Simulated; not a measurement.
The cost of calculations on B2SiH6

B2SiH6 has 9 atoms, and is taken here as neutral and with spin multiplicity 1. A run at the CCSD(T)/def2-TZVPP level (188 basis functions) took 20 s, on 2 threads of an Arm Neoverse V2. Every run below took under a minute.

Neighbour distances: B–Si 1.98 Å, B–B 1.47 Å, Si–H 1.49 Å, B–H 1.18 to 1.36 Å. Single points, run with an electronic-structure code. Settings: def2-TZVPP (188 functions). Each one ran with 2 threads of an Arm Neoverse V2.

Method     Energy (hartree)  Correlation energy (hartree)  HOMO–LUMO gap (eV)  Wall time  Notes
PBE-D4     −342.50866        –                             –                   1.4 s
r²SCAN-D4  −342.68791        –                             –                   2.7 s
B3LYP-D4   −342.79780        –                             –                   1.9 s
PBE0-D4    −342.55568        –                             7.02                1.8 s
ωB97M-V    −342.68278        –                             –                   6.5 s
CCSD(T)    −342.15657        −0.41955                      –                   20 s       7 frozen orbitals

At the same numerical settings on the same kind of machine, r²SCAN-D4 took about 1.8 times as long as PBE-D4, ωB97M-V about 4.5 times and CCSD(T) about 14 times.

The CCSD(T) run was launched with:
    dft run in.yaml --threads 2 --pin off --events-out ev --progress --plain --max-ram 4352MiB

Times are wall-clock times, each measured once on a shared host, where other jobs can slow it. The times of the program are those of a development build of December 2026. Unless noted, its times include a search for a lower state from other starts. Results belong to these settings; their convergence is not shown here.
